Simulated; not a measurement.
# Ga13Al3N16: results and run times by method

The system is a periodic cell of composition Ga13Al3N16. A run at the HSE06 level (96 atoms, 1×1×1 k mesh) finished in 1.7 min, on one NVIDIA H100 GPU and 4 threads of an AMD EPYC 7R13 (Zen 3).

Cell: 96 atoms, space group P1, edges of 9.504, 10.977 and 10.306 Å, angles of 90°, 11.20 Å³ per atom. Single point with forces, populations and analysis of states, computed with an electronic-structure code. Settings: plane waves to 420 eV with PAW; a 1×1×1 k mesh; no spin polarisation. HSE06 took 1.7 min on one NVIDIA H100 GPU and 4 threads of an AMD EPYC 7R13 (Zen 3). Result: gap 3.63 eV, largest force 0.149 eV/Å.

Starting cell: 96 atoms, space group P1, edges of 9.509, 10.980 and 10.294 Å, angles of 90°, 11.20 Å³ per atom. Relaxation of the atoms and part of the cell, run with an electronic-structure code. Further output: populations. Settings: plane waves to 420 eV with PAW; a 1×1×1 shifted k mesh; no spin polarisation; symmetry off. PBEsol took 32 s on one NVIDIA H100 GPU and 4 threads of an AMD EPYC 7R13 (Zen 3). Result: relaxed volume 11.20 Å³/atom, gap 3.30 eV.

The HSE06 run was launched with `dft run in.yaml --threads 4 --pin off --max-ram 42750MiB --runs-dir r --events-out ev --progress --plain --backend cuda --devices 0, --max-vram 37GiB`.

Each time is the wall time of a single run on a shared host, where other jobs can slow it. Other jobs may have used the GPU too. The times of the program are those of a development build of December 2026. Gaps are read on the k mesh, which can miss the band edges. Results belong to these settings; their convergence is not shown here.
